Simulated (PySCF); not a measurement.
# C5H6O at 2 levels of theory: results, times and hardware

C5H6O (SMILES C=C=CC(C)=O) has 12 atoms, and is taken here as neutral and with spin multiplicity 1. An NMR calculation at the mPW1PW91/pcSseg-2 level (300 basis functions) needed 34 s in PySCF, on 1 thread of an Arm Neoverse V2. Every run below took under a minute.

Neighbour distances: C–O 1.21 Å, C–C 1.30 to 1.51 Å, C–H 1.10 Å. NMR calculations, run with PySCF 2.14.0 (with in-house routines). Settings: density fitting. Each one ran with 1 thread of an Arm Neoverse V2.

| Method | Basis | Mean C shielding (ppm) | Mean H shielding (ppm) | HOMO–LUMO gap (eV) | Wall time |
| --- | --- | --- | --- | --- | --- |
| LDA | pcSseg-1 (132 functions) | 50.6 | 26.99 | 3.17 | 11 s |
| mPW1PW91 | pcSseg-2 (300 functions) | 52.4 | 27.44 | 5.80 | 34 s |

No cost ratio is given, since the runs differ in settings.

Each time is the wall time of a single run on a host shared with other jobs, which makes it rough. Results belong to these settings; their convergence is not shown here.
